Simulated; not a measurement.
How long does CCSD(T) take for GeH2Cl?

GeH2Cl has 4 atoms, and is taken here as neutral and with spin multiplicity 2. A run at the CCSD(T)/def2-TZVPP level (118 basis functions) needed 26 s, on 2 threads of an Arm Neoverse V2.

Neighbour distances: Ge–Cl 2.69 Å, Ge–H 1.60 Å, Cl–H 1.28 Å. Single points, computed with an electronic-structure code. Settings: def2-TZVPP (118 functions); unrestricted. Each one ran with 2 threads of an Arm Neoverse V2.

Method     Energy (hartree)  Correlation energy (hartree)  Wall time  Notes
PBE-D4     −2537.85114       –                             2.3 s
r²SCAN-D4  −2538.31156       –                             5.0 s
B3LYP-D4   −2538.42593       –                             2.4 s
PBE0-D4    −2537.94053       –                             2.8 s
ωB97M-V    −2538.20967       –                             9.0 s
CCSD(T)    −2536.46181       −0.46970                      26 s       14 frozen orbitals

No ratio to PBE-D4 is drawn for the higher levels, because of different settings or searches for a lower state.

The CCSD(T) run was launched with:
    dft run in.yaml --threads 2 --pin off --events-out ev --progress --plain --max-ram 4352MiB

Each time is the wall time of a single run on a host shared with other jobs, which makes it rough. The times of the program are those of a development build of December 2026. Unless noted, its times include a search for a lower state from other starts. The results hold for the settings shown, and need not be converged.
